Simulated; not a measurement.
# Timings for Ti5: PBE, MP2 and more

Ti5 has 5 atoms, and is taken here with a charge of −1 and with spin multiplicity 4, which need not be its ground state. A run at the MP2/def2-TZVPD level (240 basis functions) took 2.6 min, on 4 threads of an Arm Neoverse V2, building on an earlier run. Every run below took under five minutes.

Neighbour distances: Ti–Ti 2.28 to 2.67 Å. Single points, run with an electronic-structure code. Settings: unrestricted; no search from other starts. Each one ran with 4 threads of an Arm Neoverse V2.

| Method | Basis | Energy (hartree) | Correlation energy (hartree) | Wall time | Notes |
| --- | --- | --- | --- | --- | --- |
| PBE-D4 | def2-TZVPD (240 functions) | −4246.10573 | – | 36 s | started from an earlier run |
| revPBE-D4 | def2-TZVPD (240 functions) | −4246.70761 | – | 38 s | started from an earlier run |
| r²SCAN-D4 | def2-TZVPD (240 functions) | −4246.97620 | – | 2.0 min | started from an earlier run |
| HF | STO-3G (90 functions) | −4198.10679 | – | 9.0 s |  |
| BHLYP-D4 | def2-TZVPD (240 functions) | −4246.79674 | – | 2.7 min | started from an earlier run |
| PBE0-D4 | def2-TZVPD (240 functions) | −4246.05466 | – | 91 s | started from an earlier run |
| MP2 | def2-TZVPD (240 functions) | −4243.27466 | −1.50545 | 2.6 min | 25 frozen orbitals; started from an earlier run |

No ratio to PBE-D4/def2-TZVPD is drawn for the higher levels, because of a start from an earlier run. The highest filled level lies above zero in at least one run, where the extra charge is then held only by the finite basis. ⟨S²⟩ of the unrestricted determinant reaches 10.08, against 3.75 for a pure spin state.

The MP2/def2-TZVPD run was launched with `dft run in.yaml --threads 4 --pin off --events-out ev --progress --plain --max-ram 4787MiB`.

Times are wall-clock times, each measured once on a host shared with other jobs, which makes it rough. The times of the program are those of a development build of December 2026. Results belong to these settings; their convergence is not shown here.
